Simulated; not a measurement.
# MnSi48C48 at 2 levels of theory: results, times and hardware

The system is a supercell of composition MnSi48C48 with a charge of +1 per cell. A run at the HSE06 level (97 atoms, 1×1×1 shifted k mesh) needed 33 s, on one NVIDIA GB200 GPU and 8 threads of an Arm Neoverse V2. Every run below took under a minute.

Cell: 97 atoms, edges of 9.234, 10.663 and 10.076 Å, angles of 90°, 10.23 Å³ per atom. Single point with forces, populations and analysis of states, run with an electronic-structure code. Settings: plane waves to 420 eV with PAW; a 1×1×1 shifted k mesh; spin-polarised; symmetry off. HSE06 took 33 s on one NVIDIA GB200 GPU and 8 threads of an Arm Neoverse V2. Result: largest force 0.368 eV/Å.

At one k point in this cell, the results of HSE06 may be off.

Starting cell: 97 atoms, edges of 9.234, 10.663 and 10.076 Å, angles of 90°, 10.23 Å³ per atom. Its atoms' positions may differ from those above. Relaxation of the atoms, computed with an electronic-structure code. Further output: populations. Settings: plane waves to 420 eV with PAW; a 1×1×1 shifted k mesh; spin-polarised; symmetry off. PBEsol took 12 s on one NVIDIA GB200 GPU and 8 threads of an Arm Neoverse V2. Result: gap 0.44 eV, net moment 4.00 μB.

The HSE06 run was launched with `dft run in.yaml --threads 8 --pin off --max-ram 118750MiB --runs-dir r --events-out ev --progress --plain --backend cuda --devices 0, --max-vram 170GiB`.

Each time is the wall time of a single run on a shared host, where other jobs can slow it. Other jobs may have used the GPU too. The program was a development build of December 2026, and later builds may differ in speed. With spin, its times can include a search for a lower state. Gaps lie between the cell's highest filled and lowest empty level on the k mesh. The results hold for the settings shown, and need not be converged.
